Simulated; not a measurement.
# CH2F2GaN: results and run times by method

CH2F2GaN (SMILES N=[CH][Ga]([F])[F]) has 7 atoms, and is taken here as neutral and with spin multiplicity 1. A run at the CCSD(T)/def2-TZVPP level (200 basis functions) took 92 s, on 4 threads of an Arm Neoverse V1. Every run below took under five minutes.

Neighbour distances include: Ga–F 1.74 to 1.75 Å, Ga–C 1.97 Å, C–N 1.26 Å, N–H 1.02 Å. Single points, run with an electronic-structure code. Each one ran with 4 threads of an Arm Neoverse V1.

| Method | Basis | Energy (hartree) | Correlation energy (hartree) | HOMO–LUMO gap (eV) | Dipole (D) | Wall time | Notes |
| --- | --- | --- | --- | --- | --- | --- | --- |
| BLYP-D4 | def2-TZVPP (200 functions) | −2218.83499 | – | 3.30 | – | 1.4 s |  |
| revPBE-D4 | def2-TZVPP (200 functions) | −2218.56814 | – | 3.31 | – | 1.4 s |  |
| B97M-V | def2-TZVPP (200 functions) | −2218.33656 | – | 3.83 | – | 6.5 s |  |
| r²SCAN-D4 | def2-TZVPP (200 functions) | −2218.64612 | – | 3.68 | 1.59 | 3.3 s | also forces |
| HSE06-D4 | def2-TZVPP (200 functions) | −2218.22365 | – | 4.81 | – | 2.3 s |  |
| PBE0-D4 | def2-TZVPP (200 functions) | −2218.23691 | – | 5.59 | – | 2.1 s |  |
| ωB97X-V | def2-TZVPP (200 functions) | −2218.51348 | – | 10.11 | – | 5.5 s |  |
| PBE-QIDH | def2-TZVPP (200 functions) | −2217.85926 | – | – | – | 3.8 s | 13 frozen orbitals |
| MP2 | def2-QZVPP (377 functions) | −2217.24894 | −1.39733 | – | – | 15 s | 13 frozen orbitals |
| RPA@PBE | def2-TZVPP (200 functions) | −2217.34719 | −1.63434 | – | – | 3.3 s | 13 frozen orbitals |
| CCSD(T) | def2-TZVPP (200 functions) | −2216.91916 | −1.12184 | – | – | 92 s | 13 frozen orbitals |

At the same numerical settings on the same kind of machine, PBE-QIDH/def2-TZVPP took about 2.8 times as long as BLYP-D4/def2-TZVPP, RPA@PBE/def2-TZVPP about 2.5 times and CCSD(T)/def2-TZVPP about 68 times. No ratio to BLYP-D4/def2-TZVPP is drawn for r²SCAN-D4/def2-TZVPP or MP2/def2-QZVPP, since the runs differ in settings.

The CCSD(T)/def2-TZVPP run was launched with `dft run in.yaml --threads 4 --pin off --events-out ev --progress --plain --max-ram 10444MiB`.

Each time is the wall time of a single run on a shared host, where other jobs can slow it. The program was a development build of December 2026, and later builds may differ in speed. Unless noted, its times include a search for a lower state from other starts. Results belong to these settings; their convergence is not shown here.
